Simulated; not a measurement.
# Al3BiP2 at 3 levels of theory: results, times and hardware

The system is a crystal of composition Al3BiP2. A run at the HSE06 level (6 atoms, 6×6×2 k mesh) took 56 s, on 4 threads of an Arm Neoverse V1.

Cell: 6 atoms, space group P3m1, edges of 4.059, 4.059 and 10.043 Å, angles of 90°, 90° and 120°, 23.89 Å³ per atom. Single points with forces and stress, run with an electronic-structure code. Settings: no spin polarisation.
- PBE (plane waves to 420 eV with PAW; 12×12×4 mesh; also bands on a path): 12 s on 2 threads of an Arm Neoverse V2; no gap, pressure 1.4 GPa, largest force 0.101 eV/Å
- r²SCAN (plane waves to 500 eV with PAW; 6×6×2 mesh; also fields on a grid): 5.4 s on 4 threads of an Arm Neoverse V1; no gap, pressure 0.0 GPa, largest force 0.005 eV/Å
- HSE06 (plane waves to 420 eV with PAW; 6×6×2 mesh): 56 s on 4 threads of an Arm Neoverse V1; gap 0.19 eV, pressure −0.2 GPa, largest force 0.156 eV/Å

No ratio to PBE is drawn for r²SCAN or HSE06, since the runs differ in hardware and settings.

The HSE06 run was launched with `dft run input.yaml --threads 4 --pin off --max-ram 4608MiB --backend cpu --events-out ev --progress --plain --runs-dir out`.

Times are wall-clock times, each measured once on a host shared with other jobs, which makes it rough. The times of the program are those of a development build of December 2026. Gaps are read on the k mesh, which can miss the band edges. Results belong to these settings; their convergence is not shown here.
